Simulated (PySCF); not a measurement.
# What OLYP and CAM-B3LYP cost for B6H10S

B6H10S has 17 atoms, and is taken here as neutral and with spin multiplicity 1. An NMR calculation at the CAM-B3LYP/pcSseg-1 level (176 basis functions) finished in 30 s in PySCF, on 1 thread of an Arm Neoverse V1. Every run below took under a minute.

Neighbour distances: B–S 1.86 Å, B–B 1.61 to 2.08 Å, S–H 1.33 Å, B–H 1.17 to 1.41 Å. NMR calculations, computed with PySCF 2.14.0 (with in-house routines). Settings: pcSseg-1 (176 functions); density fitting; continuum solvent, chloroform. Hardware for each run: 1 thread of an Arm Neoverse V1.
- OLYP: 19 s; mean H shielding 27.80 ppm, HOMO–LUMO gap 1.70 eV
- CAM-B3LYP: 30 s; mean H shielding 28.09 ppm, HOMO–LUMO gap 5.34 eV

With matching settings and hardware, CAM-B3LYP took about 1.6 times as long as OLYP.

Each time is the wall time of a single run on a host shared with other jobs, which makes it rough. The results hold for the settings shown, and need not be converged.
